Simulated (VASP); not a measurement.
# The cost of calculations on Ni

The system is a crystal of composition Ni. A run at the r²SCAN level (4 atoms, 6×6×6 k mesh) took 12 min in VASP, with 1 MPI rank on a virtual AMD Turin.

Cell: 4 atoms, space group Cmce, edges of 4.597, 4.597 and 3.658 Å, angles of 90°, 90° and 145°, 11.08 Å³ per atom. Single points with forces, stress and populations, run with VASP 6.6.1. Settings: a 6×6×6 k mesh; spin-polarised.
- PBE (plane waves to 520 eV with PAW (Ni); also fields on a grid): 2.8 min with 1 MPI rank on an Intel Xeon Platinum 8259CL (Cascade Lake); no gap, pressure 112.0 GPa, largest force 12.554 eV/Å, net moment 2.83 μB
- PBEsol (plane waves to 600 eV with PAW (Ni)): 6.5 min with 1 MPI rank on a virtual AMD Turin; no gap, pressure 101.3 GPa, largest force 12.040 eV/Å, net moment 2.82 μB
- r²SCAN (plane waves to 520 eV with PAW (Ni)): 12 min with 1 MPI rank on a virtual AMD Turin; no gap, pressure 106.3 GPa, largest force 12.044 eV/Å, net moment 3.35 μB

No ratio to PBE is drawn for r²SCAN, since the runs differ in hardware and settings. The forces show that the atoms are well away from equilibrium. The time of r²SCAN includes a first step with PBE, which took 2.3 min. A busy host probably lengthened the runs of PBEsol and r²SCAN.

Starting cell: 2 atoms, space group Fmmm, edges of 4.364, 4.346 and 2.398 Å, angles of 74.5°, 73.6° and 32°, 11.53 Å³ per atom. Relaxation of cell and atoms, run with VASP 6.6.1. Further output: populations. Settings: plane waves to 660 eV with PAW (Ni); an 8×8×8 k mesh; spin-polarised. r²SCAN took 27 min with 1 MPI rank on an Intel Xeon. Result: relaxed volume 11.52 Å³/atom, no gap, net moment 1.49 μB.

The time of r²SCAN includes a first relaxation with PBE, which took 15 min.

Each step of the r²SCAN (single point) run was launched with `mpirun -np 1 vasp_std > vasp.out`.

Times are wall-clock times, each measured once on a shared host, where other jobs can slow it. Results belong to these settings; their convergence is not shown here.
